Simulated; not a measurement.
# How long does HSE06 take for Mg64Si33?

The system is a supercell of composition Mg64Si33 with a charge of −1 per cell. A run at the HSE06 level (97 atoms, 1×1×1 shifted k mesh) took 79 s, on one NVIDIA GB200 GPU and 8 threads of an Arm Neoverse V2.

Cell: 97 atoms, edges of 12.649 Å, angles of 90°, 20.87 Å³ per atom. Single point with forces, populations and analysis of states, run with an electronic-structure code. Settings: plane waves to 420 eV with PAW; a 1×1×1 shifted k mesh; spin-polarised; symmetry off. HSE06 took 79 s on one NVIDIA GB200 GPU and 8 threads of an Arm Neoverse V2. Result: largest force 0.139 eV/Å.

At one k point in this cell, the results of HSE06 may be off.

Starting cell: 97 atoms, edges of 12.649 Å, angles of 90°, 20.87 Å³ per atom. Its atoms' positions may differ from those above. Relaxation of the atoms, run with an electronic-structure code. Further output: populations. Settings: plane waves to 420 eV with PAW; a 1×1×1 shifted k mesh; spin-polarised; symmetry off. PBEsol took 11 s on one NVIDIA GB200 GPU and 8 threads of an Arm Neoverse V2. Result: gap 0.15 eV, net moment 1.00 μB.

The HSE06 run was launched with `dft run in.yaml --threads 8 --pin off --max-ram 118750MiB --runs-dir r --events-out ev --progress --plain --backend cuda --devices 0, --max-vram 170GiB`.

Times are wall-clock times, each measured once on a host shared with other jobs, which makes it rough. Other jobs may have used the GPU too. The times of the program are those of a development build of December 2026. With spin, its times can include a search for a lower state. Gaps lie between the cell's highest filled and lowest empty level on the k mesh. Results belong to these settings; their convergence is not shown here.
